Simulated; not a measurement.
# What PBE and PBE0 cost for GeH2Br2

GeH2Br2 has 5 atoms, and is taken here as neutral and with spin multiplicity 3, which need not be its ground state. A run at the PBE0-D4/def2-TZVP level (156 basis functions) finished in 50 s, on 4 threads of an Intel Xeon at 2.5 GHz. Every run below took under a minute.

Neighbour distances: Ge–Br 2.32 Å, Ge–H 1.53 Å. Single points, run with an electronic-structure code. Settings: def2-TZVP (156 functions); unrestricted; no search from other starts. Each one ran with 4 threads of an Intel Xeon at 2.5 GHz.

| Method | Energy (hartree) | Wall time | Notes |
| --- | --- | --- | --- |
| PBE-D4 | −7225.33379 | 18 s | started from an earlier run |
| r²SCAN-D4 | −7226.37453 | 35 s | started from an earlier run |
| PBE0-D4 | −7225.55008 | 50 s |  |

No ratio to PBE-D4 is drawn for r²SCAN-D4 or PBE0-D4, because of different settings or a start from an earlier run.

The PBE0-D4 run was launched with `dft run in.yaml --threads 4 --pin off --events-out ev --progress --plain --max-ram 3916MiB`.

Each time is the wall time of a single run on a host shared with other jobs, which makes it rough. The times of the program are those of a development build of December 2026. Results belong to these settings; their convergence is not shown here.
